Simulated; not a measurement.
# How long does HSE06 take for Pb2HO2I?

The system is a crystal of composition Pb2HO2I. A run at the HSE06 level (12 atoms, 4×4×2 k mesh) took 5.8 min, on 2 threads of an Intel Xeon Platinum 8375C (Ice Lake).

Cell: 12 atoms, space group C2/m, edges of 8.061, 8.061 and 9.995 Å, angles of 109.6°, 109.6° and 30°, 25.40 Å³ per atom. Single points with forces and stress, computed with an electronic-structure code. Each run used 2 threads of an Intel Xeon Platinum 8375C (Ice Lake).

| Method | Basis | k mesh | Gap (eV) | Pressure (GPa) | Largest force (eV/Å) | Wall time | Notes |
| --- | --- | --- | --- | --- | --- | --- | --- |
| PBE-D3(BJ)+SOC | fully relativistic PAW, 420 eV | 6×6×4 | 1.81 | −0.1 | 0.045 | 2.7 min | noncollinear spin |
| HSE06 | PAW, 420 eV | 4×4×2 | 3.02 | −0.3 | 0.645 | 5.8 min | no spin polarisation |

No ratio is drawn from the two times, since the runs differ in settings.

The HSE06 run was launched with `dft run input.yaml --threads 2 --pin off --max-ram 5120MiB --backend cpu --events-out ev --progress --plain --runs-dir out`.

Each time is the wall time of a single run on a shared host, where other jobs can slow it. The times of the program are those of a development build of December 2026. With spin, its times can include a search for a lower state. Gaps are read on the k mesh, which can miss the band edges. The results hold for the settings shown, and need not be converged.
